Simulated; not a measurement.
CH5BSeSi at 8 levels of theory: results, times and hardware

CH5BSeSi has 9 atoms, and is taken here as neutral and with spin multiplicity 1. A run at the CCSD(T)/def2-TZVPP level (222 basis functions) needed 1.7 min, on 4 threads of an Arm Neoverse V1.

Neighbour distances include: Si–Se 2.81 Å, C–Se 1.98 Å, B–Se 1.91 Å, Si–C 1.91 Å. Single points, run with an electronic-structure code. Each one ran with 4 threads of an Arm Neoverse V1.

Method     Basis                       Energy (hartree)  Correlation energy (hartree)  HOMO–LUMO gap (eV)  Dipole (D)  Wall time  Notes
PBE-D4     def2-TZVPP (222 functions)  −2756.43319       –                             3.58                1.06        2.3 s      also forces
r²SCAN-D4  def2-TZVPP (222 functions)  −2756.95702       –                             4.00                1.01        4.4 s      also forces
B3LYP-D4   def2-TZVPP (222 functions)  −2757.11162       –                             5.19                0.91        4.0 s      also forces
PBE0-D4    def2-TZVPP (222 functions)  −2756.55194       –                             5.54                –           2.8 s
ωB97X-V    def2-TZVPP (222 functions)  −2756.75245       –                             9.87                –           8.0 s
B2PLYP     def2-TZVPP (222 functions)  −2756.46883       –                             –                   –           5.5 s      16 frozen orbitals
MP2        def2-QZVPP (423 functions)  −2755.31440       −0.99224                      –                   –           25 s       16 frozen orbitals
CCSD(T)    def2-TZVPP (222 functions)  −2754.99658       −0.73310                      –                   –           1.7 min    16 frozen orbitals

With matching settings and hardware, r²SCAN-D4/def2-TZVPP took about 1.9 times as long as PBE-D4/def2-TZVPP, and B3LYP-D4/def2-TZVPP about 1.7 times. No ratio to PBE-D4/def2-TZVPP is drawn for the other higher levels, since the runs differ in settings.

The CCSD(T)/def2-TZVPP run was launched with:
    dft run in.yaml --threads 4 --pin off --events-out ev --progress --plain --max-ram 10444MiB

Each time is the wall time of a single run on a host shared with other jobs, which makes it rough. The times of the program are those of a development build of December 2026. Unless noted, its times include a search for a lower state from other starts. The results hold for the settings shown, and need not be converged.
